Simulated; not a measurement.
# Timings for As5P4: PBE, PBE0 and more

As5P4 has 9 atoms, and is taken here with a charge of −1 and with spin multiplicity 3, which need not be its ground state. A run at the PBE0-D4/def2-SVP level (232 basis functions) needed 62 s, on 4 threads of an Arm Neoverse V1.

Neighbour distances: As–As 2.45 to 2.50 Å, As–P 2.35 to 2.43 Å, P–P 2.23 to 2.29 Å. Single points, run with an electronic-structure code. Settings: def2-SVP (232 functions); unrestricted; no search from other starts. Each run used 4 threads of an Arm Neoverse V1.

| Method | Energy (hartree) | Wall time | Notes |
| --- | --- | --- | --- |
| PBE-D4 | −12540.97647 | 38 s | started from an earlier run |
| r²SCAN-D4 | −12543.11400 | 1.9 min | started from an earlier run |
| PBE0-D4 | −12541.38171 | 62 s |  |

No ratio to PBE-D4 is drawn for r²SCAN-D4 or PBE0-D4, because of different settings or a start from an earlier run. The highest filled level lies above zero in at least one run, where the extra charge is then held only by the finite basis.

The PBE0-D4 run was launched with `dft run in.yaml --threads 4 --pin off --events-out ev --progress --plain --max-ram 6963MiB`.

Each time is the wall time of a single run on a shared host, where other jobs can slow it. The times of the program are those of a development build of December 2026. Results belong to these settings; their convergence is not shown here.
